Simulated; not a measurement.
# How long does r²SCAN take for CoSn32O64?

The system is a supercell of composition CoSn32O64. A run at the r²SCAN level (97 atoms, 1×1×1 k mesh) needed 36 s, on one NVIDIA H100 GPU and 4 threads of an AMD EPYC 7R13 (Zen 3). Every run below took under a minute.

Cell: 97 atoms, edges of 11.626, 11.626 and 13.654 Å, angles of 54°, 54° and 71.9°, 12.45 Å³ per atom. Single points with forces, computed with an electronic-structure code. Settings: a 1×1×1 k mesh; spin-polarised; total moment held. Each run used one NVIDIA H100 GPU and 4 threads of an AMD EPYC 7R13 (Zen 3).
- PBE (plane waves to 420 eV with PAW (an earlier set); started from an earlier run): 5.2 s; gap 1.00 eV, largest force 0.016 eV/Å, net moment 1.00 μB
- r²SCAN (plane waves to 500 eV with PAW (an earlier set)): 36 s; gap 1.68 eV, net moment 1.00 μB

No ratio is drawn from the two times, since the runs differ in settings.

Times are wall-clock times, each measured once on a host shared with other jobs, which makes it rough. Other jobs may have used the GPU too. The times of the program are those of a development build of December 2026. With spin, its times can include a search for a lower state. Gaps lie between the cell's highest filled and lowest empty level on the k mesh. Some runs may not have reached the lowest state. The results hold for the settings shown, and need not be converged.
